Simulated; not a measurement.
Timings for C8H16I2NiO2: PBE, PBE0 and more

C8H16I2NiO2 has 29 atoms, and is taken here with a charge of +1 and with spin multiplicity 4, which need not be its ground state. A run at the PBE0-D4/def2-TZVP level (551 basis functions) needed 31 s, on one NVIDIA H100 GPU and 2 threads of an AMD EPYC 7R13 (Zen 3). Every run below took under five minutes.

Neighbour distances include: Ni–I 2.53 Å, Ni–O 2.01 Å, C–O 1.45 to 1.46 Å, C–C 1.52 to 1.53 Å. Single points, run with an electronic-structure code. Settings: def2-TZVP (551 functions); unrestricted; no search from other starts; density fitting; core potential. Hardware for each run: one NVIDIA H100 GPU and 2 threads of an AMD EPYC 7R13 (Zen 3).

Method     Energy (hartree)  Wall time  Notes
BLYP-D4    −2568.54864       34 s       started from an earlier run
PBE-D4     −2567.88634       73 s       started from an earlier run
r²SCAN-D4  −2568.67664       55 s       started from an earlier run
LC-ωPBE    −2568.25674       28 s       started from an earlier run
PBE0-D4    −2567.96401       31 s
ωB97X-V    −2568.37022       46 s       started from an earlier run

No ratio to PBE-D4 is drawn for the higher levels, because of different settings or a start from an earlier run. A busy host probably lengthened several of these runs.

The PBE0-D4 run was launched with:
    dft run in.yaml --threads 2 --pin off --events-out ev --progress --plain --max-ram 32768MiB --backend cuda --devices 0, --max-vram 18GiB

Each time is the wall time of a single run on a shared host, where other jobs can slow it. Other jobs may have used the GPU too. The times of the program are those of a development build of December 2026. The results hold for the settings shown, and need not be converged.
